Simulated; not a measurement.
# GeSiNH6F: results and run times by method

GeSiNH6F (SMILES [NH2][GeH]([F])[SiH3]) has 10 atoms, and is taken here as neutral and with spin multiplicity 1. A run at the CCSD(T)/def2-TZVPP level (236 basis functions) took 2.6 min, on 4 threads of an Arm Neoverse V2.

Neighbour distances include: Ge–Si 2.38 Å, Ge–F 1.76 Å, Ge–N 1.82 Å, Ge–H 1.54 Å. Single points, run with an electronic-structure code. Each run used 4 threads of an Arm Neoverse V2.

| Method | Basis | Energy (hartree) | Correlation energy (hartree) | HOMO–LUMO gap (eV) | Dipole (D) | Wall time | Notes |
| --- | --- | --- | --- | --- | --- | --- | --- |
| PBE-D4 | def2-TZVPP (236 functions) | −2524.20361 | – | 5.54 | 1.62 | 2.1 s | also forces |
| r²SCAN-D4 | def2-TZVPP (236 functions) | −2524.72637 | – | 6.14 | 1.65 | 4.3 s | also forces |
| B3LYP-D4 | def2-TZVPP (236 functions) | −2524.91904 | – | 7.36 | 1.68 | 4.3 s | also forces |
| PBE0-D4 | def2-TZVPP (236 functions) | −2524.29206 | – | 7.84 | – | 3.0 s |  |
| ωB97X-V | def2-TZVPP (236 functions) | −2524.54769 | – | 12.33 | – | 7.5 s |  |
| B2PLYP | def2-TZVPP (236 functions) | −2524.24538 | – | – | – | 5.0 s | 16 frozen orbitals |
| MP2 | def2-QZVPP (453 functions) | −2523.04295 | −1.16391 | – | – | 19 s | 16 frozen orbitals |
| CCSD(T) | def2-TZVPP (236 functions) | −2522.73413 | −0.91394 | – | – | 2.6 min | 16 frozen orbitals |

At the same numerical settings on the same kind of machine, r²SCAN-D4/def2-TZVPP took about 2.0 times as long as PBE-D4/def2-TZVPP, and B3LYP-D4/def2-TZVPP about 2.0 times. No ratio to PBE-D4/def2-TZVPP is drawn for the other higher levels, since the runs differ in settings.

The CCSD(T)/def2-TZVPP run was launched with `dft run in.yaml --threads 4 --pin off --events-out ev --progress --plain --max-ram 10444MiB`.

Each time is the wall time of a single run on a host shared with other jobs, which makes it rough. The times of the program are those of a development build of December 2026. Unless noted, its times include a search for a lower state from other starts. Results belong to these settings; their convergence is not shown here.
